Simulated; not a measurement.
SiAsH2 at 11 levels of theory: results, times and hardware

SiAsH2 has 4 atoms, and is taken here with a charge of +1 and with spin multiplicity 5, which need not be its ground state. A run at the CCSDTQ/cc-pVDZ level (55 basis functions) took 70 s, on one NVIDIA H100 GPU and 2 threads of an AMD EPYC 7R13 (Zen 3). Every run below took under five minutes.

Neighbour distances: Si–As 2.40 Å, Si–H 1.48 Å. Single points, computed with an electronic-structure code.

Method    Basis                    Energy (hartree)  Correlation energy (hartree)  Wall time  Hardware                                            Notes
PBE       cc-pVDZ (55 functions)   −2525.57363       –                             2.6 s      1 thread, AMD EPYC 7R13 (Zen 3)                     unrestricted
r²SCAN    cc-pVDZ (55 functions)   −2526.02383       –                             3.5 s      1 thread, AMD EPYC 7R13 (Zen 3)                     unrestricted
HF        cc-pVDZ (55 functions)   −2523.86982       –                             0.97 s     1 thread, AMD EPYC 7R13 (Zen 3)                     unrestricted
B3LYP     cc-pVDZ (55 functions)   −2526.11829       –                             2.0 s      1 thread, AMD EPYC 7R13 (Zen 3)                     unrestricted
PBE0      cc-pVDZ (55 functions)   −2525.66875       –                             2.0 s      1 thread, AMD EPYC 7R13 (Zen 3)                     unrestricted
ωB97M-V   cc-pVDZ (55 functions)   −2525.90752       –                             7.5 s      1 thread, AMD EPYC 7R13 (Zen 3)                     unrestricted
B2PLYP    cc-pVDZ (55 functions)   −2525.51310       –                             2.0 s      1 thread, AMD EPYC 7R13 (Zen 3)                     19 frozen orbitals; unrestricted
RPA@PBE   cc-pVDZ (55 functions)   −2524.13076       −0.28740                      3.6 s      1 thread, AMD EPYC 7R13 (Zen 3)                     19 frozen orbitals; unrestricted
CCSD(T)   cc-pVDZ (55 functions)   −2524.04099       −0.17117                      3.0 s      1 thread, AMD EPYC 7R13 (Zen 3)                     19 frozen orbitals; unrestricted
CCSD(T)   cc-pVTZ (105 functions)  −2524.16348       −0.20688                      4.8 s      1 × NVIDIA H100 + 2 threads, AMD EPYC 7R13 (Zen 3)  19 frozen orbitals; unrestricted; also forces
CCSDT(Q)  cc-pVDZ (55 functions)   −2524.04230       −0.17247                      14 s       1 thread, AMD EPYC 7R13 (Zen 3)                     19 frozen orbitals; unrestricted
CCSDTQ    cc-pVDZ (55 functions)   −2524.04173       −0.17663                      70 s       1 × NVIDIA H100 + 2 threads, AMD EPYC 7R13 (Zen 3)  19 frozen orbitals; restricted open-shell

No ratio to PBE/cc-pVDZ is drawn for the higher levels, because of different hardware or settings or searches for a lower state. CCSDT(Q)/cc-pVDZ lies 1.31 millihartree below CCSD(T)/cc-pVDZ.

The CCSDTQ/cc-pVDZ run was launched with:
    dft run in.yaml --threads 2 --pin off --events-out ev --progress --plain --max-ram 24576MiB --backend cuda --devices 0, --max-vram 18GiB

Times are wall-clock times, each measured once on a host shared with other jobs, which makes it rough. Other jobs may have used the GPU too. The times of the program are those of a development build of December 2026. Unless noted, its times include a search for a lower state from other starts. Results belong to these settings; their convergence is not shown here.
